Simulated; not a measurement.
# What PBE and HSE06 cost for Al16NO22

The system is a supercell of composition Al16NO22 with a charge of +1 per cell. A run at the HSE06 level (39 atoms, 1×1×1 shifted k mesh) took 20 s, on 8 threads of an Arm Neoverse V1, building on an earlier run. Every run below took under five minutes.

Cell: 39 atoms, edges of 5.181, 10.361 and 10.361 Å, angles of 55.3°, 8.98 Å³ per atom. Single points with forces, computed with an electronic-structure code. Settings: a 1×1×1 shifted k mesh; no spin polarisation. Each one ran with 8 threads of an Arm Neoverse V1.
- PBE (plane waves to 550 eV with PAW (an earlier set)): 3.1 s; gap 2.83 eV, largest force 0.026 eV/Å
- r²SCAN (plane waves to 500 eV with PAW (an earlier set)): 4.3 s; gap 3.22 eV, largest force 0.250 eV/Å
- HSE06 (plane waves to 420 eV with PAW (an earlier set); started from an earlier run; also populations and analysis of states): 20 s; gap 4.17 eV, largest force 0.383 eV/Å

No ratio to PBE is drawn for r²SCAN or HSE06, since the runs differ in settings.

Another structure of this composition, at the start: 39 atoms, edges of 6.968 Å, angles of 85.7°, 8.61 Å³ per atom. Relaxation of the atoms, computed with an electronic-structure code. Settings: plane waves to 500 eV with PAW (an earlier set); a 2×2×2 k mesh; no spin polarisation. r²SCAN-D3(BJ) took 70 s on 4 threads of an AMD EPYC 9R45 (Zen 5). Result: gap 2.75 eV.

The HSE06 run was launched with `dft run input.yaml --threads 8 --pin off --max-ram 18841MiB --backend cpu --events-out ev --progress --plain --runs-dir out`.

Times are wall-clock times, each measured once on a shared host, where other jobs can slow it. The times of the program are those of a development build of December 2026. Gaps lie between the cell's highest filled and lowest empty level on the k mesh. The 1×1×1 mesh is coarse, and a denser one would cost more. The results hold for the settings shown, and need not be converged.
